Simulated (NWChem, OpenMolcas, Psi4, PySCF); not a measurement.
# How long does MP3 take for CdHOCl?

CdHOCl (SMILES [OH][Cd][Cl]) has 4 atoms, and is taken here as neutral and with spin multiplicity 1. A run at the MP3/def2-TZVP level (114 basis functions) took 23 s in Psi4, on 1 thread of an AMD EPYC 7B13 (Zen 3).

Neighbour distances: Cd–Cl 2.26 Å, Cd–O 1.96 Å, O–H 0.96 Å. Single points, run with OpenMolcas 26.06. Hardware for each run: 1 thread of an Intel Xeon 6975P-C (Granite Rapids).

| Method | Basis | Energy (hartree) | Correlation energy (hartree) | HOMO–LUMO gap (eV) | Dipole (D) | Notes |
| --- | --- | --- | --- | --- | --- | --- |
| BLYP | ANO-RCC-VDZ (60 functions) | −6130.66227 | – | 3.85 | 2.14 | DKH2; also forces |
| r²SCAN | def2-SVP (68 functions) | −703.58521 | – | 4.50 | 1.90 | core potential; also forces |
| HF | def2-SVP (68 functions) | −701.61308 | – | 12.97 | 1.93 | core potential; also forces |
| PBE0 | def2-SVP (68 functions) | −703.35367 | – | 6.40 | 1.86 | core potential; also forces |
| B2PLYP | 3-21G (60 functions) | −5974.86694 | – | – | – | 20 frozen orbitals |
| MP2 | def2-SV(P) (58 functions) | −702.02132 | −0.42018 | – | – | 7 frozen orbitals; core potential; also forces |
| CCSD | ANO-R0 (39 functions) | −6127.45844 | −0.07937 | – | – | 20 frozen orbitals; sfX2C; Cholesky decomposition |

The geometry is the same as above. Single points, run with Psi4 1.11. Settings: core potential.

| Method | Basis | Energy (hartree) | Correlation energy (hartree) | HOMO–LUMO gap (eV) | Dipole (D) | Wall time | Hardware | Notes |
| --- | --- | --- | --- | --- | --- | --- | --- | --- |
| r²SCAN | def2-SVP (68 functions) | −703.58495 | – | 4.50 | 1.90 | 14 s | 1 thread, Intel Xeon Platinum 8559C (Emerald Rapids) | also forces |
| ωB97X-V | def2-TZVP (114 functions) | −703.76507 | – | 10.99 | 1.84 | 46 s | 1 thread, AMD EPYC 7B13 (Zen 3) |  |
| DSD-PBEP86 | def2-TZVP (114 functions) | −703.22286 | – | – | – | 14 s | 1 thread, AMD EPYC 7B13 (Zen 3) | 6 frozen orbitals; density fitting for correlation |
| MP2 | def2-TZVP (114 functions) | −702.84069 | −0.93448 | – | – | 9.3 s | 1 thread, Intel Xeon Platinum 8559C (Emerald Rapids) | 6 frozen orbitals; fitted SCF |
| MP3 | def2-TZVP (114 functions) | −702.82029 | −0.91408 | – | – | 23 s | 1 thread, AMD EPYC 7B13 (Zen 3) | 6 frozen orbitals |

No ratio to r²SCAN/def2-SVP is drawn for the higher levels, since the runs differ in hardware or settings.

The geometry is the same as above. Single points, run with NWChem 7.3.0. Hardware for each run: 1 thread of an AMD EPYC 7571.

| Method | Basis | Energy (hartree) | Correlation energy (hartree) | HOMO–LUMO gap (eV) | Dipole (D) | Notes |
| --- | --- | --- | --- | --- | --- | --- |
| SVWN5 | def2-SVPD | −701.31125 | – | – | – | core potential; also forces |
| r²SCAN | def2-SVP (68 functions) | −703.58518 | – | 4.50 | 1.91 | core potential; also forces |
| HF | def2-SVP (68 functions) | −701.61308 | – | 12.97 | 1.93 | core potential; also forces |
| PBE0 | def2-SVP (68 functions) | −703.35367 | – | 6.40 | 1.86 | core potential; also forces |
| B2PLYP | 3-21G (60 functions) | −5974.86694 | – | – | – | 20 frozen orbitals |
| MP2 | STO-3G (42 functions) | −5940.77121 | −0.06469 | – | – | 20 frozen orbitals; also forces |

The geometry is the same as above. Single points, run with PySCF 2.14.0. Each run used 1 thread of an Intel Xeon at 2.7 GHz.

| Method | Basis | Energy (hartree) | Correlation energy (hartree) | HOMO–LUMO gap (eV) | Dipole (D) | Notes |
| --- | --- | --- | --- | --- | --- | --- |
| SVWN5 | def2-SVPD (92 functions) | −701.31125 | – | 4.05 | 1.64 | core potential; also forces |
| r²SCAN | def2-SVP (68 functions) | −703.58517 | – | 4.50 | 1.91 | core potential; also forces |
| HF | def2-SVP (68 functions) | −701.61308 | – | 12.97 | 1.93 | core potential; also forces |
| PBE0 | def2-SVP (68 functions) | −703.35367 | – | 6.40 | 1.86 | core potential; also forces |
| B2PLYP | 3-21G (60 functions) | −5974.86694 | – | – | – | 20 frozen orbitals |
| MP2 | STO-3G (42 functions) | −5940.76985 | −0.06468 | – | – | 20 frozen orbitals; also forces |

With matching settings and hardware, PBE0/def2-SVP took about as long as r²SCAN/def2-SVP. No ratio to r²SCAN/def2-SVP is drawn for B2PLYP/3-21G or MP2/STO-3G, since the runs differ in settings.

The MP3/def2-TZVP run was launched with `psi4 --qcschema input.json -n 1 --memory 1600MB`.

Each time is the wall time of a single run on a shared host, where other jobs can slow it. Results belong to these settings; their convergence is not shown here.
